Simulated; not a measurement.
# How long does CCSD(T) take for CH9NSSi?

CH9NSSi has 13 atoms, and is taken here as neutral and with spin multiplicity 1. A run at the CCSD(T)/def2-TZVPP level (272 basis functions) finished in 55 s, on 8 threads of an AMD EPYC 7R43 (Zen 3).

Neighbour distances include: Si–N 1.85 Å, C–N 1.47 Å, S–H 1.34 Å, Si–H 1.47 to 1.50 Å. No bond of normal length joins CH8NSi and HS, which come within 1.86 Å. The geometry comes from a search for a transition state. Single points, computed with an electronic-structure code. Each one ran with 8 threads of an AMD EPYC 7R43 (Zen 3).

| Method | Basis | Energy (hartree) | Correlation energy (hartree) | HOMO–LUMO gap (eV) | Wall time | Notes |
| --- | --- | --- | --- | --- | --- | --- |
| BLYP-D4 | def2-TZVPP (272 functions) | −785.95543 | – | – | 1.1 s |  |
| PBE-D4 | def2-TZVPP (272 functions) | −785.54962 | – | – | 1.1 s |  |
| B97M-V | def2-TZVPP (272 functions) | −785.80764 | – | – | 3.5 s |  |
| r²SCAN-D4 | def2-TZVPP (272 functions) | −785.88584 | – | – | 2.0 s |  |
| HF | STO-3G (37 functions) | −775.04377 | – | – | 0.15 s |  |
| B3LYP-D4 | def2-TZVPP (272 functions) | −786.06210 | – | – | 1.6 s |  |
| PBE0-D4 | def2-TZVPP (272 functions) | −785.62462 | – | 5.40 | 1.8 s |  |
| ωB97M-V | def2-TZVPP (272 functions) | −785.88565 | – | – | 3.6 s |  |
| B2PLYP | def2-TZVPP (272 functions) | −785.65633 | – | – | 2.9 s | 12 frozen orbitals |
| MP2 | def2-QZVPP (524 functions) | −784.86561 | −0.79122 | – | 12 s | 12 frozen orbitals |
| RPA@PBE | def2-TZVPP (272 functions) | −785.27757 | −1.28412 | – | 2.5 s | 12 frozen orbitals |
| CCSD(T) | def2-TZVPP (272 functions) | −784.87713 | −0.82844 | – | 55 s | 12 frozen orbitals |

With matching settings and hardware, B2PLYP/def2-TZVPP took about 2.5 times as long as PBE-D4/def2-TZVPP, RPA@PBE/def2-TZVPP about 2.2 times and CCSD(T)/def2-TZVPP about 48 times. No ratio to PBE-D4/def2-TZVPP is drawn for MP2/def2-QZVPP, since the runs differ in settings.

The CCSD(T)/def2-TZVPP run was launched with `dft run in.yaml --threads 8 --pin off --events-out ev --progress --plain --max-ram 19148MiB`.

Times are wall-clock times, each measured once on a host shared with other jobs, which makes it rough. The times of the program are those of a development build of December 2026. Unless noted, its times include a search for a lower state from other starts. The results hold for the settings shown, and need not be converged.
